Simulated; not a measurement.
# How long does r²SCAN take for C2H3BSn?

C2H3BSn has 7 atoms, and is taken here as neutral and with spin multiplicity 1. A run at the r²SCAN-D4/def2-SVP level (83 basis functions) needed 1.1 s, on 2 threads of an Arm Neoverse V2. Every run below took under ten seconds.

Neighbour distances include: Sn–C 2.15 Å, C–C 1.23 Å, B–C 1.49 Å, Sn–H 1.83 Å. Single points, computed with an electronic-structure code. Each one ran with 2 threads of an Arm Neoverse V2.

| Method | Basis | Energy (hartree) | Wall time | Notes |
| --- | --- | --- | --- | --- |
| r²SCAN-D4 | def2-SVP (83 functions) | −316.99368 | 1.1 s | no search from other starts; core potential |
| HF | STO-3G (45 functions) | −6064.10564 | 0.30 s |  |

No ratio is drawn from the two times, since the runs differ in settings.

The r²SCAN-D4/def2-SVP run was launched with `dft run input.yaml --threads 2 --pin off --max-ram 4350MiB --events-out events.jsonl --progress --plain --runs-dir runs`.

Times are wall-clock times, each measured once on a host shared with other jobs, which makes it rough. The times of the program are those of a development build of December 2026. Unless noted, its times include a search for a lower state from other starts. Results belong to these settings; their convergence is not shown here.
